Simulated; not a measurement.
CH6GaNSn: results and run times by method

CH6GaNSn has 10 atoms, and is taken here as neutral and with spin multiplicity 1. A run at the CCSD(T)/def2-SVP level (116 basis functions) finished in 11 s, on 2 threads of an Intel Xeon 6975P-C (Granite Rapids). Every run below took under a minute.

Neighbour distances include: Ga–Sn 3.09 Å, Sn–N 2.28 Å, Sn–C 2.26 Å, Ga–N 2.13 Å. Single points, computed with an electronic-structure code. Settings: core potential. Each one ran with 2 threads of an Intel Xeon 6975P-C (Granite Rapids).

Method   Basis                       Energy (hartree)  Correlation energy (hartree)  HOMO–LUMO gap (eV)  Dipole (D)  Wall time  Notes
PBE0     def2-TZVPD (238 functions)  −2235.32657       –                             4.74                1.85        6.0 s      also forces
MP2      def2-TZVPP (244 functions)  −2233.40901       −0.94742                      –                   –           5.4 s      15 frozen orbitals
CCSD(T)  def2-SVP (116 functions)    −2232.79129       −0.69754                      –                   –           11 s       15 frozen orbitals

No ratio to PBE0/def2-TZVPD is drawn for MP2/def2-TZVPP or CCSD(T)/def2-SVP, since the runs differ in settings.

The CCSD(T)/def2-SVP run was launched with:
    dft run input.yaml --threads 2 --pin off --max-ram 4350MiB --events-out events.jsonl --progress --plain --runs-dir runs

Each time is the wall time of a single run on a host shared with other jobs, which makes it rough. The times of the program are those of a development build of December 2026. Unless noted, its times include a search for a lower state from other starts. The results hold for the settings shown, and need not be converged.
